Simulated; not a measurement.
C3H3BBe at 2 levels of theory: results, times and hardware

C3H3BBe (SMILES [BeH][B]=CC#C) has 8 atoms, and is taken here as neutral and with spin multiplicity 1. A run at the r²SCAN-D4/def2-SVP level (80 basis functions) needed 1.8 s, on 2 threads of an Intel Xeon at 2.5 GHz (Skylake/Cascade Lake). Every run below took under ten seconds.

Neighbour distances include: C–C 1.20 to 1.41 Å, B–C 1.41 Å, Be–B 1.79 Å, C–H 1.05 to 1.09 Å. Single points, computed with an electronic-structure code. Hardware for each run: 2 threads of an Intel Xeon at 2.5 GHz (Skylake/Cascade Lake).

Method     Basis                    Energy (hartree)  HOMO–LUMO gap (eV)  Wall time  Notes
r²SCAN-D4  def2-SVP (80 functions)  −155.33035        2.04                1.8 s      no search from other starts
HF         STO-3G (28 functions)    −152.57229        –                   0.31 s

No ratio is drawn from the two times, since the runs differ in settings.

The r²SCAN-D4/def2-SVP run was launched with:
    dft run input.yaml --threads 2 --pin off --max-ram 4350MiB --events-out events.jsonl --progress --plain --runs-dir runs

Each time is the wall time of a single run on a shared host, where other jobs can slow it. The program was a development build of December 2026, and later builds may differ in speed. Unless noted, its times include a search for a lower state from other starts. The results hold for the settings shown, and need not be converged.
